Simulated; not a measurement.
# AgCd2InTe4 at 4 levels of theory: results, times and hardware

The system is a crystal of composition AgCd2InTe4. A run at the HSE06 level (8 atoms, 4×4×4 k mesh) finished in 9.4 min, on 4 threads of an Arm Neoverse V1. Every run below took under ten minutes.

Cell: 8 atoms, space group I-42m, edges of 7.963 Å, angles of 131.5°, 131.5° and 71.1°, 34.69 Å³ per atom. Single points with forces and stress, computed with an electronic-structure code. Settings: no spin polarisation.

| Method | Basis | k mesh | Gap (eV) | Pressure (GPa) | Largest force (eV/Å) | Wall time | Hardware | Notes |
| --- | --- | --- | --- | --- | --- | --- | --- | --- |
| PBE | PAW, 420 eV | 6×6×6 | 0.38 | 1.1 | 0.107 | 53 s | 4 threads, Arm Neoverse V1 | also bands on a path |
| r²SCAN | PAW, 500 eV | 4×4×4 | 0.83 | 0.0 | 0.003 | 27 s | 2 threads, Arm Neoverse V2 |  |
| HSE06 | PAW, 420 eV | 4×4×4 | 1.21 | 0.1 | 0.077 | 9.4 min | 4 threads, Arm Neoverse V1 | also bands on a path and fields on a grid |
| PBE0 | PAW, 420 eV | 4×4×4 | 1.79 | 0.0 | 0.091 | 9.3 min | 4 threads, Arm Neoverse V1 | also bands on a path |

No ratio to PBE is drawn for r²SCAN, HSE06 or PBE0, since the runs differ in hardware or settings.

Starting cell: 8 atoms, space group I-42m, edges of 8.043 Å, angles of 131.6°, 131.6° and 70.9°, 35.65 Å³ per atom. Relaxation of cell and atoms, computed with an electronic-structure code. Settings: plane waves to 500 eV with PAW; a 6×6×6 k mesh; no spin polarisation. r²SCAN took 3.0 min on 4 threads of an Arm Neoverse V1. Result: relaxed volume 34.69 Å³/atom, gap 0.83 eV.

The HSE06 run was launched with `dft run input.yaml --threads 4 --pin off --max-ram 5529MiB --backend cpu --events-out ev --progress --plain --runs-dir out`.

Times are wall-clock times, each measured once on a host shared with other jobs, which makes it rough. The times of the program are those of a development build of December 2026. Gaps are read on the k mesh, which can miss the band edges. Results belong to these settings; their convergence is not shown here.
